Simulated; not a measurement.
How long does MP2 take for CuH2O?

CuH2O has 4 atoms, and is taken here with a charge of +1 and with spin multiplicity 1. A run at the MP2/def2-QZVPPD level (232 basis functions) needed 8.0 s, on 2 threads of an Arm Neoverse V1. Every run below took under a minute.

Neighbour distances: Cu–O 1.94 Å, O–H 0.96 Å. Single points, computed with an electronic-structure code. Settings: def2-SVP (55 functions). Each one ran with 1 thread of an Arm Neoverse V2.

Method    Energy (hartree)  Correlation energy (hartree)  HOMO–LUMO gap (eV)  Wall time  Notes
LDA       −1713.05386       –                             –                   0.60 s
PBE       −1716.05364       –                             2.32                1.1 s
r²SCAN    −1716.33531       –                             –                   2.6 s      also forces
HF        −1714.47438       –                             –                   1.1 s      unrestricted
B3LYP     −1716.44114       –                             –                   1.5 s
PBE0      −1716.07270       –                             5.51                1.4 s      also forces
ωB97M-V   −1716.28276       –                             9.80                7.5 s      also forces
B2PLYP    −1716.00042       –                             –                   2.1 s      10 frozen orbitals
RPA@PBE   −1715.09384       −0.64303                      –                   1.8 s      10 frozen orbitals
CCSD(T)   −1714.94698       −0.47260                      –                   2.8 s      10 frozen orbitals; also forces
CCSDT(Q)  −1714.94538       −0.47099                      –                   24 s       10 frozen orbitals

On like hardware and at like settings, B2PLYP took about 2.0 times as long as PBE, RPA@PBE about 1.7 times and CCSDT(Q) about 23 times. No ratio to PBE is drawn for some of the others, since the runs differ in settings. CCSDT(Q) lies 1.60 millihartree above CCSD(T).

Neighbour distances: Cu–O 1.94 Å, O–H 0.96 Å. Single points, run with an electronic-structure code. Hardware for each run: 2 threads of an Arm Neoverse V1.

Method  Basis                        Energy (hartree)  Correlation energy (hartree)  Wall time  Notes
PBE-D4  def2-TZVPPD (141 functions)  −1716.39988       –                             1.7 s
MP2     def2-QZVPPD (232 functions)  −1715.61347       −0.77265                      8.0 s      10 frozen orbitals

No cost ratio is given, since the runs differ in settings.

The MP2/def2-QZVPPD run was launched with:
    dft run in.yaml --threads 2 --pin off --events-out ev --progress --plain --max-ram 5222MiB

Each time is the wall time of a single run on a shared host, where other jobs can slow it. The times of the program are those of a development build of December 2026. Unless noted, its times include a search for a lower state from other starts. The results hold for the settings shown, and need not be converged.
